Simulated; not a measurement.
# The cost of calculations on CH4Al2O

CH4Al2O has 8 atoms, and is taken here as neutral and with spin multiplicity 1. A run at the CCSD(T)/def2-TZVPP level (202 basis functions) took 59 s, on 2 threads of an Arm Neoverse V2. Every run below took under a minute.

Neighbour distances include: Al–Al 2.54 Å, Al–O 1.74 Å, Al–C 1.89 to 2.02 Å, C–O 1.40 Å. Single points, run with an electronic-structure code. Settings: def2-TZVPP (202 functions). Hardware for each run: 2 threads of an Arm Neoverse V2.
- PBE-D4: 2.7 s; energy −600.22165 hartree
- r²SCAN-D4: 6.0 s; energy −600.50952 hartree
- B3LYP-D4: 3.4 s; energy −600.67598 hartree
- PBE0-D4: 3.6 s; energy −600.26364 hartree, HOMO–LUMO gap 4.06 eV
- ωB97M-V: 12 s; energy −600.53843 hartree
- CCSD(T) (12 frozen orbitals): 59 s; energy −599.52652 hartree, correlation energy −0.62669 hartree

On like hardware and at like settings, r²SCAN-D4 took about 2.3 times as long as PBE-D4, ωB97M-V about 4.3 times and CCSD(T) about 22 times.

The CCSD(T) run was launched with `dft run in.yaml --threads 2 --pin off --events-out ev --progress --plain --max-ram 4352MiB`.

Each time is the wall time of a single run on a shared host, where other jobs can slow it. The times of the program are those of a development build of December 2026. Unless noted, its times include a search for a lower state from other starts. Results belong to these settings; their convergence is not shown here.
